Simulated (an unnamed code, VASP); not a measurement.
# PtCl2: results and run times by method

The system is a slab of composition PtCl2. A relaxation of the atoms and part of the cell at the r²SCAN level (3 atoms, 15×15×1 k mesh) finished in 6.7 min in the unnamed code, on 2 threads of an Intel Xeon at 2.5 GHz (Skylake/Cascade Lake).

Starting cell: 3 atoms, edges of 3.094, 3.094 and 22.000 Å, angles of 90°, 90° and 120°. Relaxation of the atoms and part of the cell, computed with the unnamed code. Settings: plane waves to 500 eV with PAW; a 15×15×1 k mesh; no spin polarisation. r²SCAN took 6.7 min on 2 threads of an Intel Xeon at 2.5 GHz (Skylake/Cascade Lake). Result: no gap.

Another structure of this composition: 3 atoms, edges of 3.497, 3.497 and 32.000 Å, angles of 90°, 90° and 120°. Single point with forces and stress, computed with VASP 6.6.1. Settings: plane waves to 400 eV with PAW (Cl, Pt); a 15×15×1 k mesh; no spin polarisation; PBE-D3(BJ). Result: no gap, largest force 0.012 eV/Å.

The r²SCAN run was launched with `dft run input.yaml --threads 2 --pin off --max-ram 4096MiB --backend cpu --events-out ev --progress --plain --runs-dir out`.

Each time is the wall time of a single run on a shared host, where other jobs can slow it. The times of the unnamed code are those of a development build of December 2026. The results hold for the settings shown, and need not be converged.
